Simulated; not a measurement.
Timings for In2N2H8: r²SCAN and PBE0

In2N2H8 has 12 atoms, and is taken here as neutral and with spin multiplicity 3, which need not be its ground state. A run at the PBE0/def2-TZVPD level (258 basis functions) took 2.7 min, on 2 threads of an Arm Neoverse V1. Every run below took under five minutes.

Neighbour distances: In–In 3.34 Å, In–N 2.23 Å, In–H 1.73 Å, N–H 1.02 Å. Single point, computed with an electronic-structure code. Settings: def2-TZVPD (258 functions); unrestricted; core potential. PBE0 took 2.7 min on 2 threads of an Arm Neoverse V1. Result: energy −494.33530 hartree.

Another geometry was used too. Neighbour distances: In–In 3.27 Å, In–N 2.22 Å, In–H 1.68 to 1.69 Å, N–H 1.02 Å. Single point, run with an electronic-structure code. Settings: def2-SVP (120 functions); unrestricted; no search from other starts; core potential. r²SCAN-D4 took 7.5 s on 2 threads of an Arm Neoverse V1. Result: energy −494.40063 hartree.

The PBE0/def2-TZVPD run was launched with:
    dft run input.yaml --threads 2 --pin off --max-ram 5220MiB --events-out events.jsonl --progress --plain --runs-dir runs

Times are wall-clock times, each measured once on a shared host, where other jobs can slow it. The times of the program are those of a development build of December 2026. Unless noted, its times include a search for a lower state from other starts. Results belong to these settings; their convergence is not shown here.
